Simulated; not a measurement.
# CH5AlSiSn at 2 levels of theory: results, times and hardware

CH5AlSiSn has 9 atoms, and is taken here as neutral and with spin multiplicity 1. A run at the r²SCAN-D4/def2-SVP level (101 basis functions) needed 2.4 s, on 2 threads of an Arm Neoverse V1. Every run below took under ten seconds.

Neighbour distances include: Sn–Si 2.97 Å, Al–Sn 2.88 Å, Sn–C 2.21 Å, Al–Si 2.80 Å. Single points, run with an electronic-structure code. Each run used 2 threads of an Arm Neoverse V1.

| Method | Basis | Energy (hartree) | Wall time | Notes |
| --- | --- | --- | --- | --- |
| r²SCAN-D4 | def2-SVP (101 functions) | −787.00904 | 2.4 s | no search from other starts; core potential |
| HF | STO-3G (55 functions) | −6527.97123 | 0.54 s |  |

No ratio is drawn from the two times, since the runs differ in settings.

The r²SCAN-D4/def2-SVP run was launched with `dft run input.yaml --threads 2 --pin off --max-ram 4350MiB --events-out events.jsonl --progress --plain --runs-dir runs`.

Each time is the wall time of a single run on a shared host, where other jobs can slow it. The program was a development build of December 2026, and later builds may differ in speed. Unless noted, its times include a search for a lower state from other starts. Results belong to these settings; their convergence is not shown here.
